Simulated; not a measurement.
C3H3BF2O2: results and run times by method

C3H3BF2O2 has 11 atoms, and is taken here with a charge of +1 and with spin multiplicity 2. A run at the BHLYP-D3(BJ)/def2-TZVP level (266 basis functions) needed 10 s, on 4 threads of an Arm Neoverse V2. Every run below took under five minutes.

Neighbour distances include: B–F 1.35 Å, C–O 1.27 Å, B–O 1.52 Å, C–C 1.38 Å. Single points with forces, run with an electronic-structure code. Settings: unrestricted. Each run used 4 threads of an Arm Neoverse V2.

Method        Basis                       Energy (hartree)  Wall time
r²SCAN-D4     cc-pVTZ-DK (282 functions)  −491.19251        61 s
BHLYP-D3(BJ)  def2-TZVP (266 functions)   −490.89210        10 s

No cost ratio is given, since the runs differ in settings.

The BHLYP-D3(BJ)/def2-TZVP run was launched with:
    dft run in.yaml --threads 4 --pin off --events-out ev --progress --plain --max-ram 11315MiB

Each time is the wall time of a single run on a shared host, where other jobs can slow it. The times of the program are those of a development build of December 2026. Unless noted, its times include a search for a lower state from other starts. The results hold for the settings shown, and need not be converged.
